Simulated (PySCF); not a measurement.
# The cost of calculations on C4H5ClO

C4H5ClO (SMILES ClC1=COCC1) has 11 atoms, and is taken here as neutral and with spin multiplicity 1. An NMR calculation at the PBE0/pcSseg-1 level (134 basis functions) needed 23 s in PySCF, on 1 thread of an Intel Xeon Platinum 8175M (Skylake). Every run below took under a minute.

Neighbour distances: C–Cl 1.71 Å, C–O 1.36 to 1.43 Å, C–C 1.33 to 1.54 Å, C–H 1.07 to 1.09 Å. NMR calculations, computed with PySCF 2.14.0 (with in-house routines). Settings: density fitting. Hardware for each run: 1 thread of an Intel Xeon Platinum 8175M (Skylake).

| Method | Basis | Mean C shielding (ppm) | Mean H shielding (ppm) | HOMO–LUMO gap (eV) | Wall time | Notes |
| --- | --- | --- | --- | --- | --- | --- |
| HCTH407 | aug-pcSseg-1 (208 functions) | 90.4 | 27.07 | 4.41 | 20 s | continuum solvent, chloroform |
| PBE0 | pcSseg-1 (134 functions) | 92.5 | 27.45 | 6.68 | 23 s | also field gradients |

No cost ratio is given, since the runs differ in settings.

Times are wall-clock times, each measured once on a host shared with other jobs, which makes it rough. The results hold for the settings shown, and need not be converged.
